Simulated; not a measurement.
# YGa15N15 at 4 levels of theory: results, times and hardware

The system is a supercell of composition YGa15N15 with a charge of +3 per cell. A run at the HSE06 level (31 atoms, 1×1×1 shifted k mesh) needed 35 s, on 8 threads of an Intel Xeon Platinum 8259CL (Cascade Lake).

Cell: 31 atoms, edges of 6.437, 6.437 and 10.487 Å, angles of 90°, 90° and 120°, 12.14 Å³ per atom. Single points with forces, run with an electronic-structure code. Settings: no spin polarisation. Each run used 8 threads of an Intel Xeon Platinum 8259CL (Cascade Lake).

| Method | Basis | k mesh | Gap (eV) | Largest force (eV/Å) | Wall time |
| --- | --- | --- | --- | --- | --- |
| LDA | PAW (an earlier set), 420 eV | 1×1×1 shifted | 1.61 | 0.312 | 2.7 s |
| PBE | PAW (an earlier set), 420 eV | 2×2×2 shifted | 1.02 | 0.277 | 7.1 s |
| r²SCAN | PAW (an earlier set), 500 eV | 1×1×1 shifted | 1.88 | 0.244 | 4.4 s |
| HSE06 | PAW (an earlier set), 420 eV | 1×1×1 shifted | 2.61 | 0.389 | 35 s |

On like hardware and at like settings, HSE06 took about 13 times as long as LDA. No ratio to LDA is drawn for r²SCAN, since the runs differ in settings. The gap is 1.00 eV wider with HSE06 than with LDA. At one k point in this cell, the results of HSE06 may be off.

The HSE06 run was launched with `dft run input.yaml --threads 8 --pin off --max-ram 18841MiB --backend cpu --events-out ev --progress --plain --runs-dir out`.

Times are wall-clock times, each measured once on a shared host, where other jobs can slow it. The times of the program are those of a development build of December 2026. Gaps lie between the cell's highest filled and lowest empty level on the k mesh. The 1×1×1 mesh is coarse, and a denser one would cost more. The results hold for the settings shown, and need not be converged.
